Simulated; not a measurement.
C11H6MoO3 at 10 levels of theory: results, times and hardware

C11H6MoO3 has 21 atoms, and is taken here as neutral and with spin multiplicity 1. A run at the CCSD(T)/def2-SVP level (257 basis functions) needed 16 s, on one NVIDIA H100 GPU and 2 threads of an AMD EPYC 7R13 (Zen 3), building on an earlier run. Every run below took under a minute.

Neighbour distances: Mo–C 1.97 to 2.38 Å, C–O 1.17 Å, C–C 1.23 to 1.45 Å, C–H 1.08 to 1.10 Å. Single points, computed with an electronic-structure code. Settings: no search from other starts. Hardware for each run: one NVIDIA H100 GPU and 2 threads of an AMD EPYC 7R13 (Zen 3).

Method     Basis                      Energy (hartree)  Correlation energy (hartree)  HOMO–LUMO gap (eV)  Dipole (D)  Wall time  Notes
PBE-D4     def2-TZVP (510 functions)  −716.28168        –                             2.56                –           2.7 s      density fitting; core potential; started from an earlier run
B97M-V     def2-TZVP (510 functions)  −716.92474        –                             2.71                –           8.5 s      density fitting; core potential; started from an earlier run
r²SCAN-D4  def2-TZVP (510 functions)  −716.67188        –                             2.75                5.66        6.0 s      density fitting; core potential; started from an earlier run; also forces
BHLYP-D4   def2-TZVP (510 functions)  −716.46173        –                             5.71                –           4.0 s      density fitting; core potential; started from an earlier run
PBE0-D4    def2-TZVP (510 functions)  −716.22437        –                             4.13                –           2.6 s      density fitting; core potential; started from an earlier run
ωB97M-V    def2-TZVP (510 functions)  −716.66319        –                             7.83                5.64        11 s       density fitting; core potential; started from an earlier run; also forces
PBE0-DH    STO-3G (103 functions)     −4576.77462       –                             –                   –           2.4 s      28 frozen orbitals
MP2        def2-TZVP (510 functions)  −715.31863        −2.94037                      –                   –           4.7 s      14 frozen orbitals; core potential; started from an earlier run
RPA@PBE    def2-TZVP (510 functions)  −716.49875        −4.29850                      –                   –           6.0 s      14 frozen orbitals; core potential; started from an earlier run
CCSD(T)    def2-SVP (257 functions)   −714.12796        −2.51618                      –                   –           16 s       14 frozen orbitals; core potential; started from an earlier run

No ratio to PBE-D4/def2-TZVP is drawn for the higher levels, because of different settings or a start from an earlier run.

The CCSD(T)/def2-SVP run was launched with:
    dft run in.yaml --threads 2 --pin off --events-out ev --progress --plain --max-ram 20480MiB --backend cuda --devices 0, --max-vram 18GiB

Times are wall-clock times, each measured once on a shared host, where other jobs can slow it. Other jobs may have used the GPU too. The times of the program are those of a development build of December 2026. The results hold for the settings shown, and need not be converged.
